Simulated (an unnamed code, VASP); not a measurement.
# The cost of calculations on GaAs

The system is a crystal of composition GaAs. A relaxation of cell and atoms at the B3LYP level (2 atoms, 5×5×5 k mesh) needed 86 s in the unnamed code, on 2 threads of an Arm Neoverse V2.

Starting cell: 2 atoms, space group I4/mmm, edges of 4.029 Å, angles of 124.3°, 124.3° and 82.6°, 21.41 Å³ per atom. Relaxations of cell and atoms, run with the unnamed code. Settings: plane waves to 420 eV with PAW; no spin polarisation.

| Method | k mesh | Relaxed volume (Å³/atom) | Gap (eV) | Wall time | Hardware | Notes |
| --- | --- | --- | --- | --- | --- | --- |
| PBE | 20×20×20 | 19.59 | none | 3.0 min | 1 thread, AMD EPYC 7R43 (Zen 3) | also fields on a grid |
| HF | 5×5×5 | 20.13 | none | 70 s | 1 × NVIDIA H100 + 2 threads, AMD EPYC 7R13 (Zen 3) | also fields on a grid |
| B3LYP | 5×5×5 | 20.30 | none | 86 s | 2 threads, Arm Neoverse V2 | also fields on a grid |
| HSE06 | 5×5×5 | 18.90 | none | 71 s | 1 × NVIDIA H100 + 2 threads, AMD EPYC 7R13 (Zen 3) | also fields on a grid |
| PBE0 | 5×5×5 | 18.84 | none | 1.8 min | 1 × NVIDIA H100 + 2 threads, AMD EPYC 7R13 (Zen 3) |  |

No ratio to PBE is drawn for B3LYP, HSE06 or PBE0, since the runs differ in hardware and settings.

Starting cell: 2 atoms, space group Fm-3m, edges of 3.817 Å, angles of 60°, 19.67 Å³ per atom. Relaxation of cell and atoms, run with VASP 6.6.1. Settings: plane waves to 600 eV with PAW (As, Ga_d); an 8×8×8 k mesh; no spin polarisation. r²SCAN result: relaxed volume 18.92 Å³/atom, no gap.

The B3LYP run was launched with `dft run input.yaml --threads 2 --pin off --max-ram 5632MiB --backend cpu --events-out ev --progress --plain --runs-dir out`.

Each time is the wall time of a single run on a host shared with other jobs, which makes it rough. Other jobs may have used the GPU too. The times of the unnamed code are those of a development build of December 2026. The 5×5×5 mesh is coarse, and a denser one would cost more. The results hold for the settings shown, and need not be converged.
